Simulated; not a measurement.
# Zn3Se3 at 8 levels of theory: results, times and hardware

Zn3Se3 has 6 atoms, and is taken here with a charge of +1 and with spin multiplicity 2. A run at the RPA@PBE/def2-SVP level (189 basis functions) took 23 s, on 4 threads of an Arm Neoverse N1, building on an earlier run. Every run below took under five minutes.

Neighbour distances: Se–Se 2.38 Å, Zn–Se 2.30 to 2.72 Å. Single points, computed with an electronic-structure code. Settings: unrestricted; no search from other starts. Each run used 4 threads of an Arm Neoverse N1.

| Method | Basis | Energy (hartree) | Correlation energy (hartree) | Wall time | Notes |
| --- | --- | --- | --- | --- | --- |
| PBE-D4 | def2-SVP (189 functions) | −12539.17419 | – | 12 s | started from an earlier run; also forces |
| r²SCAN-D4 | def2-SVP (189 functions) | −12540.99761 | – | 30 s | started from an earlier run |
| HF | STO-3G (108 functions) | −12393.06608 | – | 99 s |  |
| BHLYP-D4 | def2-SVP (189 functions) | −12540.91256 | – | 35 s | started from an earlier run |
| LC-ωPBE | def2-SVP (189 functions) | −12539.29857 | – | 30 s | started from an earlier run |
| PBE0-D4 | def2-SVP (189 functions) | −12539.46750 | – | 18 s | started from an earlier run |
| MP2 | def2-SVP (189 functions) | −12532.74489 | −1.54684 | 41 s | 54 frozen orbitals; started from an earlier run |
| RPA@PBE | def2-SVP (189 functions) | −12533.18034 | −2.10897 | 23 s | 54 frozen orbitals; started from an earlier run |

No ratio to PBE-D4/def2-SVP is drawn for the higher levels, since the runs differ in settings. ⟨S²⟩ of the unrestricted determinant reaches 4.35, against 0.75 for a pure spin state.

The RPA@PBE/def2-SVP run was launched with `dft run in.yaml --threads 4 --pin off --events-out ev --progress --plain --max-ram 4787MiB`.

Times are wall-clock times, each measured once on a host shared with other jobs, which makes it rough. The times of the program are those of a development build of December 2026. Results belong to these settings; their convergence is not shown here.
